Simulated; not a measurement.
# How long does HSE06 take for PbSnTeSe?

The system is a crystal of composition PbSnTeSe. A run at the HSE06 level (4 atoms, 6×6×6 k mesh) needed 5.5 min, on 4 threads of an Arm Neoverse V2. Every run below took under ten minutes.

Cell: 4 atoms, space group R3m, edges of 7.632 Å, angles of 33.6°, 30.31 Å³ per atom. Single points with forces and stress, computed with an electronic-structure code. Settings: no spin polarisation.

| Method | Basis | k mesh | Gap (eV) | Pressure (GPa) | Largest force (eV/Å) | Wall time | Hardware | Notes |
| --- | --- | --- | --- | --- | --- | --- | --- | --- |
| PBE | PAW, 420 eV | 6×6×6 | 0.16 | 1.7 | 0.008 | 6.8 s | 4 threads, Arm Neoverse N1 |  |
| r²SCAN | PAW, 500 eV | 8×8×8 | 0.33 | 0.9 | 0.016 | 15 s | 4 threads, Arm Neoverse V2 | also bands on a path |
| HSE06 | PAW, 420 eV | 6×6×6 | 0.43 | 0.7 | 0.020 | 5.5 min | 4 threads, Arm Neoverse V2 | also bands on a path |

No ratio to PBE is drawn for r²SCAN or HSE06, since the runs differ in hardware and settings. The gap is 0.27 eV wider with HSE06 than with PBE.

Starting cell: 4 atoms, space group R3m, edges of 7.616 Å, angles of 33.6°, 30.07 Å³ per atom. Relaxation of cell and atoms, run with an electronic-structure code. Settings: plane waves to 500 eV with PAW; a 6×6×6 k mesh; no spin polarisation. r²SCAN+rVV10 took 67 s on 2 threads of an Arm Neoverse V2. Result: relaxed volume 30.31 Å³/atom, gap 0.30 eV.

The HSE06 run was launched with `dft run input.yaml --threads 4 --pin off --max-ram 4608MiB --backend cpu --events-out ev --progress --plain --runs-dir out`.

Each time is the wall time of a single run on a shared host, where other jobs can slow it. The times of the program are those of a development build of December 2026. Gaps are read on the k mesh, which can miss the band edges. Results belong to these settings; their convergence is not shown here.
